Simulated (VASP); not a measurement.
# What PBE and HSE06 cost for KCd4Si3

The system is a crystal of composition KCd4Si3. A run at the HSE06 level (8 atoms, 3×3×3 k mesh) finished in 60 min in VASP, with 1 MPI rank on an AMD EPYC (Zen 5).

Cell: 8 atoms, space group R-3m, edges of 4.261, 4.261 and 11.982 Å, angles of 79.8°, 100.2° and 120°, 23.05 Å³ per atom. Single points with forces and stress, computed with VASP 6.6.1. Settings: no spin polarisation.
- PBE (plane waves to 500 eV with PAW (Cd, K_sv, Si); 5×5×5 mesh): 2.4 min with 1 MPI rank on an Intel Xeon Platinum 8481C (Sapphire Rapids); no gap, pressure 7.4 GPa, largest force 0.808 eV/Å
- HSE06 (plane waves to 400 eV with PAW (Cd, K_sv, Si); 3×3×3 mesh): 60 min with 1 MPI rank on an AMD EPYC (Zen 5); no gap, pressure 6.2 GPa, largest force 0.932 eV/Å

No cost ratio is given, since the runs differ in hardware and settings. The forces show that the atoms are well away from equilibrium. The time of HSE06 includes a first step with PBE, which took 29 s.

Each step of the HSE06 run was launched with `mpirun -np 1 vasp_std > vasp.out`.

Times are wall-clock times, each measured once on a host shared with other jobs, which makes it rough. The 3×3×3 mesh is coarse, and a denser one would cost more. Results belong to these settings; their convergence is not shown here.
